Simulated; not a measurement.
# How long does CCSD(T) take for CHO?

CHO has 3 atoms, and is taken here with a charge of −1 and with spin multiplicity 3, which need not be its ground state. A run at the CCSD(T)/def2-TZVPPD level (94 basis functions) needed 6.0 s, on 1 thread of an Intel Xeon Platinum 8375C (Ice Lake). Every run below took under ten seconds.

Neighbour distances: C–O 1.45 Å, O–H 0.96 Å. Single points, run with an electronic-structure code. Settings: unrestricted. Hardware for each run: 1 thread of an Intel Xeon Platinum 8375C (Ice Lake).
- PBE0 (def2-TZVPD, 86 functions; also forces): 1.3 s; energy −113.68260 hartree
- CCSD(T) (def2-TZVPPD, 94 functions; 2 frozen orbitals): 6.0 s; energy −113.59965 hartree, correlation energy −0.39639 hartree

No cost ratio is given, since the runs differ in settings. The highest filled level lies above zero in at least one run, where the extra charge is then held only by the finite basis.

The CCSD(T)/def2-TZVPPD run was launched with `dft run input.yaml --threads 1 --pin off --max-ram 2610MiB --events-out events.jsonl --progress --plain --runs-dir runs`.

Times are wall-clock times, each measured once on a host shared with other jobs, which makes it rough. The times of the program are those of a development build of December 2026. Unless noted, its times include a search for a lower state from other starts. Results belong to these settings; their convergence is not shown here.
